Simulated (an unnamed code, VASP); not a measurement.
# How long does HSE06 take for Al14Si8P14?

The system is an interface cell of composition Al14Si8P14. A run at the HSE06 level (36 atoms, 4×3×1 k mesh) took 26 s in the unnamed code, on one NVIDIA GB300 GPU and 8 threads of an Arm Neoverse V2.

Cell: 36 atoms, edges of 3.868, 5.470 and 34.763 Å, angles of 90°. Single point with forces, populations and analysis of states, computed with the unnamed code. Settings: plane waves to 420 eV with PAW; a 4×3×1 k mesh; no spin polarisation. HSE06 took 26 s on one NVIDIA GB300 GPU and 8 threads of an Arm Neoverse V2. Result: gap 1.44 eV, largest force 0.032 eV/Å.

The cell is the same as above. Single point with forces, stress and fields on a grid, computed with VASP 6.6.1. Settings: plane waves to 400 eV with PAW (Al, P, Si); a 6×4×1 k mesh; no spin polarisation; PBEsol. Result: gap 0.70 eV, largest force 0.010 eV/Å.

The HSE06 run was launched with `dft run in.yaml --threads 8 --pin off --max-ram 118750MiB --runs-dir r --events-out ev --progress --plain --backend cuda --devices 0,`.

Each time is the wall time of a single run on a shared host, where other jobs can slow it. Other jobs may have used the GPU too. The times of the unnamed code are those of a development build of December 2026. Gaps lie between the cell's highest filled and lowest empty level on the k mesh. Results belong to these settings; their convergence is not shown here.
